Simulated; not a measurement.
# The cost of calculations on CH6GeO4

CH6GeO4 (SMILES O[CH](O)[GeH]([OH])[OH]) has 12 atoms, and is taken here as neutral and with spin multiplicity 1. A run at the r²SCAN-D4/def2-SVP level (132 basis functions) needed 2.9 s, on 2 threads of an Arm Neoverse V2.

Neighbour distances include: Ge–O 1.74 to 1.77 Å, Ge–C 2.02 Å, C–O 1.38 to 1.41 Å, Ge–H 1.51 Å. Single points, run with an electronic-structure code. Each run used 2 threads of an Arm Neoverse V2.

| Method | Basis | Energy (hartree) | HOMO–LUMO gap (eV) | Wall time | Notes |
| --- | --- | --- | --- | --- | --- |
| r²SCAN-D4 | def2-SVP (132 functions) | −2418.95123 | 7.02 | 2.9 s | no search from other starts |
| HF | STO-3G (49 functions) | −2388.02098 | – | 0.33 s |  |

No cost ratio is given, since the runs differ in settings.

The r²SCAN-D4/def2-SVP run was launched with `dft run input.yaml --threads 2 --pin off --max-ram 6090MiB --events-out events.jsonl --progress --plain --runs-dir runs`.

Times are wall-clock times, each measured once on a host shared with other jobs, which makes it rough. The program was a development build of December 2026, and later builds may differ in speed. Unless noted, its times include a search for a lower state from other starts. The results hold for the settings shown, and need not be converged.
